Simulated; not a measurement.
# CH2FNTe at 2 levels of theory: results, times and hardware

CH2FNTe (SMILES NC#[Te]F) has 6 atoms, and is taken here as neutral and with spin multiplicity 1. A run at the r²SCAN-D4/def2-SVP level (78 basis functions) needed 2.2 s, on 1 thread of an Arm Neoverse V1. Every run below took under ten seconds.

Neighbour distances: Te–F 2.03 Å, C–Te 2.07 Å, C–N 1.30 Å, N–H 1.01 to 1.02 Å. Single points, computed with an electronic-structure code. Each run used 1 thread of an Arm Neoverse V1.

| Method | Basis | Energy (hartree) | Wall time | Notes |
| --- | --- | --- | --- | --- |
| r²SCAN-D4 | def2-SVP (78 functions) | −461.70445 | 2.2 s | no search from other starts; core potential |
| HF | STO-3G (44 functions) | −6737.33407 | 0.50 s |  |

No ratio is drawn from the two times, since the runs differ in settings.

The r²SCAN-D4/def2-SVP run was launched with `dft run input.yaml --threads 1 --pin off --max-ram 2610MiB --events-out events.jsonl --progress --plain --runs-dir runs`.

Each time is the wall time of a single run on a host shared with other jobs, which makes it rough. The program was a development build of December 2026, and later builds may differ in speed. Unless noted, its times include a search for a lower state from other starts. The results hold for the settings shown, and need not be converged.
